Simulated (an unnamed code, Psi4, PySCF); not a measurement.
What HF cost for SiH2S2

SiH2S2 has 5 atoms, and is taken here with a charge of +1 and with spin multiplicity 2. A run at the CCSD(T)/def2-SVP level (64 basis functions) finished in PySCF, on 1 thread of an Arm Neoverse V1.

Neighbour distances: Si–S 2.14 to 2.15 Å, S–H 1.34 to 1.35 Å. Single points, computed with Psi4 1.11. Settings: unrestricted. Each one ran with 1 thread of an Intel Xeon Platinum 8223CL (Skylake/Cascade Lake).

Method      Basis                     Energy (hartree)  Correlation energy (hartree)  Wall time  Notes
HF          3-21G (43 functions)      −1079.36758       –                             2.5 s      also forces
HSE06       def2-SVPD (94 functions)  −1086.09391       –                             53 s
ωB97X-V     def2-SVPD (94 functions)  −1086.26476       –                             1.7 min
DSD-PBEP86  def2-SVPD (94 functions)  −1085.51102       –                             24 s       15 frozen orbitals; density fitting for correlation
MP3         def2-SVPD (94 functions)  −1084.93022       −0.38038                      17 s       15 frozen orbitals

No ratio to HF/3-21G is drawn for the higher levels, since the runs differ in settings.

The geometry is the same as above. Single point, run with PySCF 2.14.0. Settings: def2-SVP (64 functions); unrestricted; CCSD(T) (15 frozen orbitals) on 1 thread of an Arm Neoverse V1. Result: energy −1084.91564 hartree, correlation energy −0.38113 hartree.

The geometry is the same as above. Single points, run with the unnamed code. Settings: unrestricted. Hardware for each run: 1 thread of an AMD EPYC 9R45 (Zen 5).

Method  Basis                     Energy (hartree)  Correlation energy (hartree)  Notes
HF      def2-SVPD (94 functions)  −1084.54983       –
B3LYP   6-31G* (61 functions)     −1086.76198       –
MP2     def2-SVPD (94 functions)  −1084.89396       −0.34412                      15 frozen orbitals

No ratio to HF/def2-SVPD is drawn for B3LYP/6-31G* or MP2/def2-SVPD, because of different settings or searches for a lower state.

The CCSD(T)/def2-SVP run was launched with:
    OMP_NUM_THREADS=1 python input.py

Times are wall-clock times, each measured once on a host shared with other jobs, which makes it rough. The unnamed code was a development build of December 2026. The results hold for the settings shown, and need not be converged.
